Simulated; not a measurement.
# How long does HSE06 take for AgSbS2?

The system is a crystal of composition AgSbS2. A run at the HSE06 level (4 atoms, 4×4×4 k mesh) finished in 87 s, on 2 threads of an Arm Neoverse V1. Every run below took under five minutes.

Cell: 4 atoms, space group P4/mmm, edges of 3.919, 3.919 and 5.434 Å, angles of 90°, 20.86 Å³ per atom. Single points with forces and stress, computed with an electronic-structure code. Settings: no spin polarisation.
- PBE (plane waves to 420 eV with PAW; 4×4×4 mesh): 0.88 s on 4 threads of an Arm Neoverse V1; no gap, pressure 1.1 GPa
- r²SCAN (plane waves to 500 eV with PAW; 6×6×6 mesh; also bands on a path): 8.0 s on 2 threads of an Arm Neoverse V1; no gap, pressure 0.0 GPa
- HSE06 (plane waves to 420 eV with PAW; 4×4×4 mesh; also bands on a path): 87 s on 2 threads of an Arm Neoverse V1; no gap, pressure −0.5 GPa

No ratio to PBE is drawn for r²SCAN or HSE06, since the runs differ in hardware and settings.

The starting cell is the same as above. Relaxation of cell and atoms, run with an electronic-structure code. Settings: plane waves to 420 eV with PAW; a 4×4×4 k mesh; no spin polarisation. HSE06 took 1.8 min on 2 threads of an Arm Neoverse V1. Result: relaxed volume 20.72 Å³/atom, no gap.

Starting cell: 4 atoms, space group P4/mmm, edges of 3.939, 3.939 and 5.469 Å, angles of 90°, 21.22 Å³ per atom. Relaxations of cell and atoms, computed with an electronic-structure code. Settings: a 6×6×4 k mesh; no spin polarisation. Each one ran with 2 threads of an Arm Neoverse V1.
- LDA (plane waves to 420 eV with PAW; also fields on a grid): 12 s; relaxed volume 19.56 Å³/atom, no gap
- r²SCAN (plane waves to 500 eV with PAW): 21 s; relaxed volume 20.86 Å³/atom, no gap

No ratio is drawn from the two times, since the runs differ in settings.

The HSE06 (single point) run was launched with `dft run input.yaml --threads 2 --pin off --max-ram 2211MiB --backend cpu --events-out ev --progress --plain --runs-dir out`.

Times are wall-clock times, each measured once on a host shared with other jobs, which makes it rough. The times of the program are those of a development build of December 2026. The results hold for the settings shown, and need not be converged.
